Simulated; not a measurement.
What r²SCAN and CCSD(T) cost for C5H6OSSe

C5H6OSSe (SMILES CC(=O)C[Se]C=C=S) has 14 atoms, and is taken here as neutral and with spin multiplicity 1. A run at the CCSD(T)/def2-SVP level (164 basis functions) needed 1.8 min, on 2 threads of an Intel Xeon at 2.7 GHz.

Neighbour distances include: C–Se 1.91 to 2.00 Å, C–S 1.57 Å, C–O 1.22 Å, C–C 1.33 to 1.52 Å. Single points, computed with an electronic-structure code. Each one ran with 2 threads of an Intel Xeon at 2.7 GHz.

Method   Basis                       Energy (hartree)  Correlation energy (hartree)  Wall time  Notes
MP2      def2-TZVPP (360 functions)  −3066.60406       −1.48359                      34 s       20 frozen orbitals
CCSD(T)  def2-SVP (164 functions)    −3065.68925       −1.31336                      1.8 min    20 frozen orbitals

No ratio is drawn from the two times, since the runs differ in settings.

Another geometry was used too. Neighbour distances include: C–Se 1.94 to 1.98 Å, C–S 1.56 Å, C–O 1.20 Å, C–C 1.29 to 1.51 Å. Single point, computed with an electronic-structure code. Settings: def2-SVP (164 functions); no search from other starts. r²SCAN-D4 took 3.9 s on 2 threads of an Intel Xeon at 2.7 GHz. Result: energy −3068.25798 hartree.

The CCSD(T)/def2-SVP run was launched with:
    dft run input.yaml --threads 2 --pin off --max-ram 5220MiB --events-out events.jsonl --progress --plain --runs-dir runs

Times are wall-clock times, each measured once on a shared host, where other jobs can slow it. The times of the program are those of a development build of December 2026. Unless noted, its times include a search for a lower state from other starts. Results belong to these settings; their convergence is not shown here.
